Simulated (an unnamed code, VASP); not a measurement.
# Sn7HO16: results and run times by method

The system is a supercell of composition Sn7HO16 with a charge of −3 per cell. A run at the HSE06 level (24 atoms, 1×1×1 shifted k mesh) took 15 s in the unnamed code, on 8 threads of an Intel Xeon Platinum 8375C (Ice Lake), building on an earlier run.

Cell: 24 atoms, edges of 6.827, 6.827 and 6.476 Å, angles of 90°, 12.58 Å³ per atom. Single points with forces, run with the unnamed code. Settings: a 1×1×1 shifted k mesh; no spin polarisation. Each run used 8 threads of an Intel Xeon Platinum 8375C (Ice Lake).

| Method | Basis | Gap (eV) | Largest force (eV/Å) | Wall time | Notes |
| --- | --- | --- | --- | --- | --- |
| PBE | PAW (an earlier set), 550 eV | 2.27 | 0.016 | 2.1 s |  |
| r²SCAN | PAW (an earlier set), 500 eV | 2.78 | 0.543 | 4.5 s |  |
| HSE06 | PAW (an earlier set), 420 eV | 3.87 | 0.817 | 15 s | started from an earlier run; also populations and analysis of states |

No ratio to PBE is drawn for r²SCAN or HSE06, since the runs differ in settings.

The cell is the same as above. Single points with forces and stress, computed with VASP 6.6.1. Settings: a 1×1×1 shifted k mesh; no spin polarisation; symmetry off. Each run used 1 MPI rank on an Intel Xeon.

| Method | Basis | Largest force (eV/Å) | Notes |
| --- | --- | --- | --- |
| PBE | PAW (H, O, Sn_d), 520 eV | 0.096 |  |
| r²SCAN | PAW (H, O, Sn_d), 580 eV | 0.379 |  |
| HSE06 | PAW (H, O, Sn_d), 520 eV | 0.685 | PRECFOCK = Fast; also fields on a grid |

The HSE06 (unnamed code) run was launched with `dft run input.yaml --threads 8 --pin off --max-ram 19783MiB --backend cpu --events-out ev --progress --plain --runs-dir out`.

Each time is the wall time of a single run on a shared host, where other jobs can slow it. The unnamed code was a development build of December 2026, and later builds may differ in speed. Gaps lie between the cell's highest filled and lowest empty level on the k mesh. The 1×1×1 mesh is coarse, and a denser one would cost more. Results belong to these settings; their convergence is not shown here.
